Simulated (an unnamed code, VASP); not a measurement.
# Timings for Lu2TiS4: r²SCAN

The system is a crystal of composition Lu2TiS4. A relaxation of cell and atoms at the r²SCAN+U level (14 atoms, 4×4×4 k mesh) needed 4.5 min in the unnamed code, on 2 threads of an Arm Neoverse V2, building on an earlier run.

Starting cell: 14 atoms, space group Fd-3m, edges of 7.552 Å, angles of 60°, 21.75 Å³ per atom. Relaxation of cell and atoms, computed with the unnamed code. Further output: DOS, Bader charges, populations and fields on a grid. Settings: plane waves to 500 eV with PAW; a 4×4×4 k mesh; no spin polarisation; started from an earlier run. r²SCAN+U (U = 6.89 eV on Ti) took 4.5 min on 2 threads of an Arm Neoverse V2. Result: relaxed volume 23.22 Å³/atom, no gap.

Another cell: 14 atoms, space group Fd-3m, edges of 7.648 Å, angles of 60°, 22.59 Å³ per atom. Single point with forces, stress and fields on a grid, computed with VASP 6.6.1. Settings: plane waves to 520 eV with PAW (Lu, S, Ti_sv); a 6×6×6 k mesh; no spin polarisation; PBEsol+U (U = 4.73 eV on Ti). Result: no gap, pressure −1.9 GPa, largest force 0.928 eV/Å.

The forces show that the atoms are well away from equilibrium.

The r²SCAN+U run was launched with `dft run input.yaml --threads 2 --pin off --max-ram 3584MiB --backend cpu --events-out ev --progress --plain --runs-dir out`.

Times are wall-clock times, each measured once on a host shared with other jobs, which makes it rough. The unnamed code was a development build of December 2026, and later builds may differ in speed. The results hold for the settings shown, and need not be converged.
